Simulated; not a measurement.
# LuAuSn at 2 levels of theory: results, times and hardware

The system is a crystal of composition LuAuSn. A relaxation of cell and atoms at the r²SCAN level (3 atoms, 12×12×12 k mesh) took 3.0 min, on 1 thread of an Arm Neoverse V2.

Starting cell: 3 atoms, space group F-43m, edges of 4.660 Å, angles of 60°, 23.85 Å³ per atom. Relaxations of cell and atoms, run with an electronic-structure code. Settings: a 12×12×12 k mesh; no spin polarisation.

| Method | Basis | Relaxed volume (Å³/atom) | Gap (eV) | Wall time | Hardware |
| --- | --- | --- | --- | --- | --- |
| PBE | PAW, 420 eV | 24.62 | none | 2.5 min | 1 thread, Arm Neoverse V1 |
| r²SCAN | PAW, 500 eV | 23.99 | 0.07 | 3.0 min | 1 thread, Arm Neoverse V2 |

No cost ratio is given, since the runs differ in hardware and settings.

The r²SCAN run was launched with `dft run input.yaml --threads 1 --pin off --max-ram 2560MiB --backend cpu --events-out ev --progress --plain --runs-dir out`.

Each time is the wall time of a single run on a shared host, where other jobs can slow it. The times of the program are those of a development build of December 2026. Gaps are read on the k mesh, which can miss the band edges. Results belong to these settings; their convergence is not shown here.
